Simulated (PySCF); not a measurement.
# Timings for C6H11NO2S: PBE, B3LYP and more

C6H11NO2S (SMILES CSC=CC(=O)NCCO) has 21 atoms, and is taken here as neutral and with spin multiplicity 1. An NMR calculation at the B3LYP/pcSseg-1 level (232 basis functions) took 97 s in PySCF, on 1 thread of an Intel Xeon at 2.3 GHz. Every run below took under five minutes.

Neighbour distances include: C–S 1.75 to 1.82 Å, C–O 1.22 to 1.40 Å, C–N 1.35 to 1.45 Å, C–C 1.33 to 1.54 Å. NMR calculations, run with PySCF 2.14.0 (with in-house routines). Settings: pcSseg-1 (232 functions); density fitting. Hardware for each run: 1 thread of an Intel Xeon at 2.3 GHz.

| Method | Mean C shielding (ppm) | Mean H shielding (ppm) | HOMO–LUMO gap (eV) | Wall time | Notes |
| --- | --- | --- | --- | --- | --- |
| PBE | 84.8 | 27.43 | 3.29 | 2.2 min |  |
| B3LYP | 82.1 | 27.67 | 5.25 | 97 s |  |
| PBE0 | 88.4 | 27.54 | 5.65 | 3.0 min | also fields on a grid |

No ratio to PBE is drawn for B3LYP or PBE0, because of different settings or possibly different loads on the hosts. A busy host probably lengthened the runs of PBE, B3LYP and PBE0.

Each time is the wall time of a single run on a shared host, where other jobs can slow it. Results belong to these settings; their convergence is not shown here.
